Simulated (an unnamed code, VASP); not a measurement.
# K3InSe3: results and run times by method

The system is a crystal of composition K3InSe3. A relaxation of cell and atoms at the r²SCAN+rVV10 level (7 atoms, 4×4×4 k mesh) needed 27 min in VASP, with 1 MPI rank on an Intel Xeon.

Starting cell: 7 atoms, space group Pm-3m, edges of 6.445 Å, angles of 90°, 38.24 Å³ per atom. Relaxation of cell and atoms, run with VASP 6.6.1. Settings: plane waves to 550 eV with PAW (In_d, K_sv, Se); a 4×4×4 k mesh; no spin polarisation. r²SCAN+rVV10 took 27 min with 1 MPI rank on an Intel Xeon. Result: relaxed volume 38.64 Å³/atom, no gap.

The time of r²SCAN+rVV10 includes a first relaxation with PBE, which took 5.1 min.

Starting cell: 7 atoms, space group Pm-3m, edges of 6.118 Å, angles of 90°, 32.71 Å³ per atom. Relaxation of cell and atoms, run with the unnamed code. Settings: plane waves to 420 eV with PAW; a 4×4×4 k mesh; no spin polarisation; PBEsol. Result: relaxed volume 38.24 Å³/atom, no gap.

Each step of the r²SCAN+rVV10 run was launched with `mpirun -np 1 vasp_std > vasp.out`.

Each time is the wall time of a single run on a shared host, where other jobs can slow it. The unnamed code was a development build of December 2026. Results belong to these settings; their convergence is not shown here.
